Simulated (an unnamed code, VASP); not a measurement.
# BeLu2Se4: PBEsol and r²SCAN

The system is a crystal of composition BeLu2Se4. A relaxation of cell and atoms at the r²SCAN+rVV10 level (7 atoms, 4×4×6 k mesh) finished in 2.2 min in the unnamed code, on 4 threads of an Arm Neoverse V1.

Starting cell: 7 atoms, space group C2/m, edges of 7.078, 7.078 and 3.966 Å, angles of 95°, 95° and 57.5°, 23.82 Å³ per atom. Relaxation of cell and atoms, computed with the unnamed code. Settings: plane waves to 500 eV with PAW; a 4×4×6 k mesh; no spin polarisation. r²SCAN+rVV10 took 2.2 min on 4 threads of an Arm Neoverse V1. Result: relaxed volume 24.18 Å³/atom, gap 0.99 eV.

The cell is the same as at the start above. Single point with forces and stress, run with VASP 6.6.1. Settings: plane waves to 600 eV with PAW (Be, Lu, Se); a 4×4×4 k mesh; no spin polarisation. PBEsol result: gap 0.57 eV, pressure 0.3 GPa, largest force 0.022 eV/Å.

The r²SCAN+rVV10 run was launched with `dft run input.yaml --threads 4 --pin off --max-ram 4608MiB --backend cpu --events-out ev --progress --plain --runs-dir out`.

Times are wall-clock times, each measured once on a shared host, where other jobs can slow it. The times of the unnamed code are those of a development build of December 2026. Gaps are read on the k mesh, which can miss the band edges. The results hold for the settings shown, and need not be converged.
